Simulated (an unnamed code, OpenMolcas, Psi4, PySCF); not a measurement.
# How long does CCSD take for CHFO?

CHFO has 4 atoms, and is taken here with a charge of +1 and with spin multiplicity 2. A run at the CCSD/def2-TZVPP level (107 basis functions) took 89 s in Psi4, on 1 thread of an Intel Xeon 6975P-C (Granite Rapids).

Neighbour distances: C–F 1.34 Å, C–O 1.17 Å, C–H 1.10 Å. Single points, run with the unnamed code. Settings: STO-3G (16 functions); unrestricted. Hardware for each run: 1 thread of an Arm Neoverse V1.

| Method | Energy (hartree) | Correlation energy (hartree) | Notes |
| --- | --- | --- | --- |
| PBE | −210.20087 | – |  |
| SVWN5 | −208.86737 | – |  |
| r²SCAN | −210.34913 | – |  |
| HF | −209.51663 | – |  |
| B3LYP | −210.39304 | – |  |
| HSE06 | −210.21488 | – |  |
| ωB97M-V | −210.41777 | – |  |
| B2PLYP | −210.15668 | – | 3 frozen orbitals |
| MP2 | −209.62968 | −0.11305 | 3 frozen orbitals |
| RPA@PBE | −209.74603 | −0.28725 | 3 frozen orbitals |
| CCSD(T) | −209.66725 | −0.15062 | 3 frozen orbitals |
| CCSDT | −209.66864 | −0.15201 | 3 frozen orbitals |
| CCSDT(Q) | −209.66912 | −0.15250 | 3 frozen orbitals |
| CCSDTQ | −209.66893 | −0.15230 | 3 frozen orbitals |
| full CI | −209.66890 | – | 3 frozen orbitals |

No ratio to PBE is drawn for the higher levels, because of different settings or searches for a lower state. CCSDTQ lies 1.68 millihartree below CCSD(T).

The geometry is the same as above. Single points, run with PySCF 2.14.0. Settings: STO-3G (16 functions); unrestricted.

| Method | Energy (hartree) | Correlation energy (hartree) | Hardware | Notes |
| --- | --- | --- | --- | --- |
| PBE | −210.20088 | – | 1 thread, Arm Neoverse N1 |  |
| r²SCAN | −210.34912 | – | 1 thread, Arm Neoverse N1 |  |
| HF | −209.51663 | – | 1 thread, Intel Xeon Platinum 8259CL (Cascade Lake) |  |
| PBE0 | −210.22272 | – | 1 thread, Arm Neoverse N1 |  |
| B2PLYP | −210.15668 | – | 1 thread, Arm Neoverse N1 | 3 frozen orbitals |
| MP2 | −209.62968 | −0.11305 | 1 thread, Arm Neoverse N1 | 3 frozen orbitals |
| CISD | −209.65360 | −0.13698 | 1 thread, Arm Neoverse N1 | 3 frozen orbitals |
| CCSD(T) | −209.66725 | −0.15062 | 1 thread, Arm Neoverse N1 | 3 frozen orbitals |
| CCSDT | −209.66864 | −0.15201 | 1 thread, Arm Neoverse N1 | 3 frozen orbitals |

At the same numerical settings on the same kind of machine, PBE0 took about as long as PBE, B2PLYP about as long and CCSDT about as long. No ratio to PBE is drawn for MP2, CISD or CCSD(T), because of a very short run. CCSDT lies 1.39 millihartree below CCSD(T).

Neighbour distances: C–F 1.34 Å, C–O 1.17 Å, C–H 1.10 Å. Single points, run with Psi4 1.11. Settings: def2-TZVPP (107 functions); unrestricted.

| Method | Energy (hartree) | Correlation energy (hartree) | Wall time | Hardware | Notes |
| --- | --- | --- | --- | --- | --- |
| PBE | −213.19319 | – | 18 s | 1 thread, Intel Xeon 6975P-C (Granite Rapids) | also forces |
| TPSS | −213.43428 | – | 40 s | 1 thread, Intel Xeon 6975P-C (Granite Rapids) | also forces |
| HF | −212.43559 | – | 17 s | 1 thread, Intel Xeon at 2.7 GHz | also forces |
| HSE06 | −213.20551 | – | 34 s | 1 thread, Intel Xeon 6975P-C (Granite Rapids) | also forces |
| DSD-PBEP86 | −213.09346 | – | 17 s | 1 thread, Intel Xeon 6975P-C (Granite Rapids) | 3 frozen orbitals; density fitting for correlation |
| MP2 | −213.00135 | −0.56576 | 15 s | 1 thread, Intel Xeon at 2.7 GHz | 3 frozen orbitals |
| MP3 | −213.01147 | −0.57588 | 25 s | 1 thread, Intel Xeon 6975P-C (Granite Rapids) | 3 frozen orbitals |
| CCSD | −213.02177 | −0.58618 | 89 s | 1 thread, Intel Xeon 6975P-C (Granite Rapids) | 3 frozen orbitals |

At the same numerical settings on the same kind of machine, HSE06 took about 1.8 times as long as PBE. No ratio to PBE is drawn for the other higher levels, because of different hardware or settings or possibly different loads on the hosts. MP2 gives 97 % of the correlation energy of CCSD.

Neighbour distances: C–F 1.34 Å, C–O 1.17 Å, C–H 1.10 Å. Single points, computed with OpenMolcas 26.06. Settings: STO-3G (16 functions); unrestricted. Each one ran with 1 thread of an Arm Neoverse V2.

| Method | Energy (hartree) |
| --- | --- |
| PBE | −210.20088 |
| r²SCAN | −210.34912 |
| HF | −209.51663 |
| B3LYP | −210.39304 |

The CCSD/def2-TZVPP run was launched with `psi4 job.in job.out -n 1`.

Each time is the wall time of a single run on a host shared with other jobs, which makes it rough. The unnamed code was a development build of December 2026. Results belong to these settings; their convergence is not shown here.
